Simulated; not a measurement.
What PBE and RPA@PBE cost for Nb2Se4

Nb2Se4 has 6 atoms, and is taken here as neutral and with spin multiplicity 1. A run at the RPA@PBE/def2-TZVP level (272 basis functions) finished in 19 s, on 4 threads of an Arm Neoverse V1, building on an earlier run.

Neighbour distances: Nb–Nb 2.62 Å, Nb–Se 2.33 to 2.54 Å. Single points, run with an electronic-structure code. Settings: no search from other starts. Each run used 4 threads of an Arm Neoverse V1.

Method      Basis                      Energy (hartree)  Correlation energy (hartree)  HOMO–LUMO gap (eV)  Dipole (D)  Wall time  Notes
PBE-D4      def2-TZVP (272 functions)  −9719.09627       –                             0.92                6.99        11 s       core potential; started from an earlier run; also forces
r²SCAN-D4   def2-TZVP (272 functions)  −9720.48527       –                             1.25                –           22 s       core potential; started from an earlier run
HF          STO-3G (126 functions)     −16926.64536      –                             9.61                –           5.5 s
PBE0-D4     def2-TZVP (272 functions)  −9719.30229       –                             2.76                –           21 s       core potential; started from an earlier run
r²SCANh-D4  def2-TZVP (272 functions)  −9720.42595       –                             1.93                –           29 s       core potential; started from an earlier run
ωB97X-V     def2-TZVP (272 functions)  −9719.44118       –                             6.82                –           45 s       core potential; started from an earlier run
MP2         def2-TZVP (272 functions)  −9714.24694       −1.92025                      –                   –           23 s       36 frozen orbitals; core potential; started from an earlier run
RPA@PBE     def2-TZVP (272 functions)  −9714.84798       −2.66248                      –                   –           19 s       36 frozen orbitals; core potential; started from an earlier run

No ratio to PBE-D4/def2-TZVP is drawn for the higher levels, since the runs differ in settings.

The RPA@PBE/def2-TZVP run was launched with:
    dft run in.yaml --threads 4 --pin off --events-out ev --progress --plain --max-ram 4787MiB

Each time is the wall time of a single run on a shared host, where other jobs can slow it. The times of the program are those of a development build of December 2026. Results belong to these settings; their convergence is not shown here.
